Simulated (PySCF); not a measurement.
# C4H5NO3Si at 2 levels of theory: results, times and hardware

C4H5NO3Si (SMILES O=C(O[SiH3])c1ccon1) has 14 atoms, and is taken here as neutral and with spin multiplicity 1. An NMR calculation at the B3LYP/pcSseg-1 level (185 basis functions) needed 29 s in PySCF, on 1 thread of an Arm Neoverse V1. Every run below took under a minute.

Neighbour distances include: Si–O 1.72 Å, N–O 1.35 Å, C–O 1.20 to 1.34 Å, C–N 1.31 Å. NMR calculations, computed with PySCF 2.14.0 (with in-house routines). Settings: pcSseg-1 (185 functions); density fitting. Each run used 1 thread of an Arm Neoverse V1.
- B3LYP: 29 s; mean C shielding 28.6 ppm, mean H shielding 25.41 ppm, HOMO–LUMO gap 6.16 eV
- PBE0: 25 s; mean C shielding 34.5 ppm, mean H shielding 25.20 ppm, HOMO–LUMO gap 6.61 eV

Each time is the wall time of a single run on a host shared with other jobs, which makes it rough. The results hold for the settings shown, and need not be converged.
